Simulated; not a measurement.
# How long does CCSD(T) take for GaSiNH6F?

GaSiNH6F (SMILES [NH3+][Ga]([F])[SiH3]) has 10 atoms, and is taken here with a charge of +1 and with spin multiplicity 1. A run at the CCSD(T)/def2-SVP level (108 basis functions) needed 39 s, on 1 thread of an Intel Xeon at 2.5 GHz (Skylake/Cascade Lake). Every run below took under a minute.

Neighbour distances include: Ga–Si 2.44 Å, Ga–F 1.74 Å, Ga–N 2.11 Å, Si–H 1.48 Å. Single points, computed with an electronic-structure code. Each run used 1 thread of an Intel Xeon at 2.5 GHz (Skylake/Cascade Lake).

| Method | Basis | Energy (hartree) | Correlation energy (hartree) | Wall time | Notes |
| --- | --- | --- | --- | --- | --- |
| MP2 | def2-TZVPP (236 functions) | −2370.30730 | −0.81140 | 26 s | 16 frozen orbitals |
| CCSD(T) | def2-SVP (108 functions) | −2369.66700 | −0.71857 | 39 s | 16 frozen orbitals |

No cost ratio is given, since the runs differ in settings.

Another geometry was used too. Neighbour distances include: Ga–Si 2.53 Å, Ga–F 1.77 Å, Ga–N 2.27 Å, Si–H 1.47 Å. Single point, computed with an electronic-structure code. Settings: def2-SVP (108 functions); no search from other starts. r²SCAN-D4 took 7.9 s on 1 thread of an Intel Xeon at 2.5 GHz (Skylake/Cascade Lake). Result: energy −2371.79411 hartree, HOMO–LUMO gap 5.32 eV.

The CCSD(T)/def2-SVP run was launched with `dft run input.yaml --threads 1 --pin off --max-ram 2610MiB --events-out events.jsonl --progress --plain --runs-dir runs`.

Each time is the wall time of a single run on a shared host, where other jobs can slow it. The times of the program are those of a development build of December 2026. Unless noted, its times include a search for a lower state from other starts. Results belong to these settings; their convergence is not shown here.
